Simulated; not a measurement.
# What PBE and PBE0 cost for Ta3Te6

Ta3Te6 has 9 atoms, and is taken here with a charge of +1 and with spin multiplicity 3, which need not be its ground state. A run at the PBE0-D4/def2-SVP level (252 basis functions) needed 1.9 min, on 4 threads of an Arm Neoverse V1.

Neighbour distances: Ta–Ta 2.65 to 3.21 Å, Ta–Te 2.54 to 2.91 Å. Single points, computed with an electronic-structure code. Settings: def2-SVP (252 functions); unrestricted; no search from other starts; core potential. Each run used 4 threads of an Arm Neoverse V1.
- PBE-D4 (started from an earlier run): 38 s; energy −1779.40179 hartree
- r²SCAN-D4 (started from an earlier run): 91 s; energy −1780.01661 hartree
- PBE0-D4: 1.9 min; energy −1779.32983 hartree

No ratio to PBE-D4 is drawn for r²SCAN-D4 or PBE0-D4, because of different settings or a start from an earlier run.

The PBE0-D4 run was launched with `dft run in.yaml --threads 4 --pin off --events-out ev --progress --plain --max-ram 6963MiB`.

Times are wall-clock times, each measured once on a shared host, where other jobs can slow it. The program was a development build of December 2026, and later builds may differ in speed. Results belong to these settings; their convergence is not shown here.
